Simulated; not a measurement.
# How long does r²SCAN take for CH6AlGaSi?

CH6AlGaSi has 10 atoms, and is taken here as neutral and with spin multiplicity 1. A run at the r²SCAN-D4/def2-SVP level (112 basis functions) finished in 2.5 s, on 2 threads of an Arm Neoverse V1. Every run below took under ten seconds.

Neighbour distances include: Ga–Al 2.72 Å, Ga–C 2.38 Å, Si–C 1.78 Å, Al–C 2.08 Å. Single points, computed with an electronic-structure code. Hardware for each run: 2 threads of an Arm Neoverse V1.

| Method | Basis | Energy (hartree) | Wall time | Notes |
| --- | --- | --- | --- | --- |
| r²SCAN-D4 | def2-SVP (112 functions) | −2497.88962 | 2.5 s | no search from other starts |
| HF | STO-3G (47 functions) | −2466.18362 | 1.6 s |  |

No cost ratio is given, since the runs differ in settings.

The r²SCAN-D4/def2-SVP run was launched with `dft run input.yaml --threads 2 --pin off --max-ram 4350MiB --events-out events.jsonl --progress --plain --runs-dir runs`.

Each time is the wall time of a single run on a host shared with other jobs, which makes it rough. The program was a development build of December 2026, and later builds may differ in speed. Unless noted, its times include a search for a lower state from other starts. The results hold for the settings shown, and need not be converged.
